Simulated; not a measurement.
# What r²SCAN and CCSD(T) cost for CHBrCl2

CHBrCl2 (SMILES Cl[CH-][Cl+]Br) has 5 atoms, and is taken here as neutral and with spin multiplicity 1. A run at the CCSD(T)/def2-TZVP level (159 basis functions) finished in 72 s, on 2 threads of an Arm Neoverse V1.

Neighbour distances: Br–Cl 2.65 Å, C–Cl 1.63 to 1.70 Å, C–H 1.09 Å. Single points, run with an electronic-structure code. Hardware for each run: 2 threads of an Arm Neoverse V1.
- PBE0 (def2-TZVPD, 195 functions; also forces): 8.7 s; energy −3532.56944 hartree, HOMO–LUMO gap 2.97 eV, dipole 5.55 D
- CCSD(T) (def2-TZVP, 159 functions; 20 frozen orbitals): 72 s; energy −3530.68870 hartree, correlation energy −0.92276 hartree

No ratio is drawn from the two times, since the runs differ in settings.

Another geometry was used too. Neighbour distances: Br–Cl 2.63 Å, C–Cl 1.63 to 1.70 Å, C–H 1.08 Å. Single point, run with an electronic-structure code. Settings: def2-SVP (87 functions); no search from other starts. r²SCAN-D4 took 1.6 s on 2 threads of an Arm Neoverse V1. Result: energy −3532.45397 hartree.

The CCSD(T)/def2-TZVP run was launched with `dft run input.yaml --threads 2 --pin off --max-ram 4350MiB --events-out events.jsonl --progress --plain --runs-dir runs`.

Each time is the wall time of a single run on a shared host, where other jobs can slow it. The program was a development build of December 2026, and later builds may differ in speed. Unless noted, its times include a search for a lower state from other starts. The results hold for the settings shown, and need not be converged.
